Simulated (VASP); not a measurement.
# What LDA and r²SCAN cost for Ti3In

The system is a crystal of composition Ti3In. A relaxation of cell and atoms at the r²SCAN level (4 atoms, 5×5×5 k mesh) finished in 3.4 min in VASP, with 1 MPI rank on an AMD EPYC 9R45 (Zen 5). Every run below took under five minutes.

Starting cell: 4 atoms, space group Pm-3m, edges of 4.156 Å, angles of 90°, 17.95 Å³ per atom. Relaxations of cell and atoms, run with VASP 6.6.1. Settings: no spin polarisation.

| Method | Basis | k mesh | Relaxed volume (Å³/atom) | Gap (eV) | Wall time | Hardware |
| --- | --- | --- | --- | --- | --- | --- |
| LDA | PAW (In_d, Ti_sv), 500 eV | 11×11×11 | 16.76 | none | 4.6 min | 1 MPI rank, Intel Xeon |
| r²SCAN | PAW (In_d, Ti_sv), 600 eV | 5×5×5 | 17.98 | none | 3.4 min | 1 MPI rank, AMD EPYC 9R45 (Zen 5) |

No ratio is drawn from the two times, since the runs differ in hardware and settings. The time of r²SCAN includes a first step with PBE, which took 15 s.

Each step of the r²SCAN run was launched with `mpirun -np 1 vasp_std > vasp.out`.

Times are wall-clock times, each measured once on a shared host, where other jobs can slow it. Results belong to these settings; their convergence is not shown here.
